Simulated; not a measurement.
# Timings for C5H6GeOS: r²SCAN, CCSD(T) and more

C5H6GeOS (SMILES O=Cc1scc[c]1[GeH3]) has 14 atoms, and is taken here as neutral and with spin multiplicity 1. A run at the CCSD(T)/def2-SVP level (164 basis functions) needed 1.8 min, on 2 threads of an Arm Neoverse V2. Every run below took under five minutes.

Neighbour distances include: Ge–C 1.97 Å, C–S 1.72 to 1.75 Å, C–O 1.22 Å, C–C 1.38 to 1.46 Å. Single points, computed with an electronic-structure code. Each run used 2 threads of an Arm Neoverse V2.

| Method | Basis | Energy (hartree) | Correlation energy (hartree) | Wall time | Notes |
| --- | --- | --- | --- | --- | --- |
| MP2 | def2-TZVPP (360 functions) | −2742.12839 | −1.45448 | 25 s | 20 frozen orbitals |
| CCSD(T) | def2-SVP (164 functions) | −2741.25685 | −1.28939 | 1.8 min | 20 frozen orbitals |

No cost ratio is given, since the runs differ in settings.

Another geometry was used too. Neighbour distances include: Ge–C 1.94 Å, C–S 1.71 to 1.74 Å, C–O 1.20 Å, C–C 1.36 to 1.44 Å. Single point, run with an electronic-structure code. Settings: def2-SVP (164 functions); no search from other starts. r²SCAN-D4 took 4.2 s on 2 threads of an Arm Neoverse V2. Result: energy −2743.77279 hartree, HOMO–LUMO gap 3.34 eV.

The CCSD(T)/def2-SVP run was launched with `dft run input.yaml --threads 2 --pin off --max-ram 5220MiB --events-out events.jsonl --progress --plain --runs-dir runs`.

Times are wall-clock times, each measured once on a shared host, where other jobs can slow it. The program was a development build of December 2026, and later builds may differ in speed. Unless noted, its times include a search for a lower state from other starts. The results hold for the settings shown, and need not be converged.
